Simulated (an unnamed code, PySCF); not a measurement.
# How long does CCSD(T) take for K2Cl2?

K2Cl2 has 4 atoms, and is taken here as neutral and with spin multiplicity 1. A run at the CCSD(T)/def2-TZVPP level (150 basis functions) finished in 14 s in the unnamed code, on 4 threads of an AMD EPYC 7R43 (Zen 3), building on an earlier run.

Neighbour distances: K–K 3.93 Å, K–Cl 2.88 Å. Single points, computed with the unnamed code. Settings: no search from other starts. Each run used 4 threads of an AMD EPYC 7R43 (Zen 3).

| Method | Basis | Energy (hartree) | Correlation energy (hartree) | HOMO–LUMO gap (eV) | Wall time | Notes |
| --- | --- | --- | --- | --- | --- | --- |
| PBE-D4 | def2-TZVP (140 functions) | −2119.68041 | – | 4.20 | 1.4 s | started from an earlier run |
| revPBE-D4 | def2-TZVP (140 functions) | −2120.12044 | – | 4.08 | 1.3 s | started from an earlier run |
| B97M-V | def2-TZVP (140 functions) | −2119.95516 | – | 4.70 | 4.9 s | started from an earlier run |
| r²SCAN-D4 | def2-TZVP (140 functions) | −2120.36724 | – | 5.17 | 3.0 s | started from an earlier run |
| HF | 6-31G (80 functions) | −2117.43315 | – | 10.12 | 0.60 s |  |
| B3LYP-D4 | def2-TZVP (140 functions) | −2120.56150 | – | 5.49 | 1.8 s | started from an earlier run |
| PBE0-D4 | def2-TZVP (140 functions) | −2119.85395 | – | 6.02 | 1.8 s | started from an earlier run |
| ωB97M-V | def2-TZVP (140 functions) | −2120.40499 | – | 8.80 | 4.9 s | started from an earlier run |
| PBE-QIDH | def2-TZVP (140 functions) | −2119.49028 | – | – | 6.5 s | 20 frozen orbitals; started from an earlier run; also forces |
| MP2 | def2-TZVP (140 functions) | −2118.27237 | −0.71149 | – | 1.1 s | 20 frozen orbitals; started from an earlier run |
| RPA@PBE | def2-TZVP (140 functions) | −2118.65559 | −1.12543 | – | 2.6 s | 20 frozen orbitals; started from an earlier run |
| CCSD(T) | def2-TZVPP (150 functions) | −2118.35262 | −0.79168 | – | 14 s | 20 frozen orbitals; started from an earlier run |

No ratio to PBE-D4/def2-TZVP is drawn for the higher levels, because of different settings or a start from an earlier run.

Another geometry was used too. Neighbour distances: K–K 4.00 Å, K–Cl 2.72 Å. Single point, computed with PySCF 2.14.0. Settings: 6-31G* (80 functions), G₀W₀@r2SCAN. Result: HOMO–LUMO gap 8.19 eV.

The GW gap is that between quasiparticle levels.

The CCSD(T)/def2-TZVPP run was launched with `dft run in.yaml --threads 4 --pin off --events-out ev --progress --plain --max-ram 3916MiB`.

Times are wall-clock times, each measured once on a host shared with other jobs, which makes it rough. The unnamed code was a development build of December 2026, and later builds may differ in speed. The results hold for the settings shown, and need not be converged.
